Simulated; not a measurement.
# BSi2H6OF: results and run times by method

BSi2H6OF (SMILES BO[SiH](F)[SiH3]) has 11 atoms, and is taken here as neutral and with spin multiplicity 1. A run at the CCSD(T)/def2-SVP level (108 basis functions) finished in 9.0 s, on 2 threads of an Intel Xeon Platinum 8259CL (Cascade Lake).

Neighbour distances include: Si–Si 2.35 Å, Si–F 1.63 Å, Si–O 1.68 Å, B–O 1.35 Å. Single points, run with an electronic-structure code. Each one ran with 2 threads of an Intel Xeon Platinum 8259CL (Cascade Lake).

| Method | Basis | Energy (hartree) | Correlation energy (hartree) | Wall time | Notes |
| --- | --- | --- | --- | --- | --- |
| MP2 | def2-TZVPP (261 functions) | −781.42944 | −0.82889 | 8.1 s | 13 frozen orbitals |
| CCSD(T) | def2-SVP (108 functions) | −780.85025 | −0.71623 | 9.0 s | 13 frozen orbitals |

No ratio is drawn from the two times, since the runs differ in settings.

Another geometry was used too. Neighbour distances include: Si–Si 2.30 Å, Si–F 1.61 Å, Si–O 1.62 Å, B–O 1.31 Å. Single point, computed with an electronic-structure code. Settings: def2-SVP (108 functions); no search from other starts. r²SCAN-D4 took 1.7 s on 2 threads of an Intel Xeon Platinum 8259CL (Cascade Lake). Result: energy −782.12578 hartree, HOMO–LUMO gap 5.78 eV.

The CCSD(T)/def2-SVP run was launched with `dft run input.yaml --threads 2 --pin off --max-ram 4350MiB --events-out events.jsonl --progress --plain --runs-dir runs`.

Each time is the wall time of a single run on a shared host, where other jobs can slow it. The times of the program are those of a development build of December 2026. Unless noted, its times include a search for a lower state from other starts. Results belong to these settings; their convergence is not shown here.
